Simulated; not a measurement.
Ca32SeO31: results and run times by method

The system is a supercell of composition Ca32SeO31 with a charge of +1 per cell. A relaxation of the atoms at the HSE06 level (64 atoms, 1×1×1 shifted k mesh) needed 2.0 min, on one NVIDIA GB300 GPU and 8 threads of an Arm Neoverse V2.

Starting cell: 64 atoms, edges of 9.535 Å, angles of 90°, 13.55 Å³ per atom. Relaxation of the atoms, run with an electronic-structure code. Further output: populations and analysis of states. Settings: plane waves to 420 eV with PAW; a 1×1×1 shifted k mesh; spin-polarised; symmetry off. HSE06 took 2.0 min on one NVIDIA GB300 GPU and 8 threads of an Arm Neoverse V2. Result: gap 0.89 eV, net moment 1.00 μB.

Starting cell: 64 atoms, edges of 9.535 Å, angles of 90°, 13.55 Å³ per atom. Its atoms' positions may differ from those above. Relaxation of the atoms, computed with an electronic-structure code. Further output: populations. Settings: plane waves to 420 eV with PAW; a 1×1×1 shifted k mesh; spin-polarised; symmetry off. PBEsol took 9.0 s on one NVIDIA GB300 GPU and 8 threads of an Arm Neoverse V2. Result: no gap, net moment 1.00 μB.

The HSE06 run was launched with:
    dft run in.yaml --threads 8 --pin off --max-ram 118750MiB --runs-dir r --events-out ev --progress --plain --backend cuda --devices 0,

Times are wall-clock times, each measured once on a shared host, where other jobs can slow it. Other jobs may have used the GPU too. The times of the program are those of a development build of December 2026. With spin, its times can include a search for a lower state. Gaps lie between the cell's highest filled and lowest empty level on the k mesh. The 1×1×1 mesh is coarse, and a denser one would cost more. The results hold for the settings shown, and need not be converged.
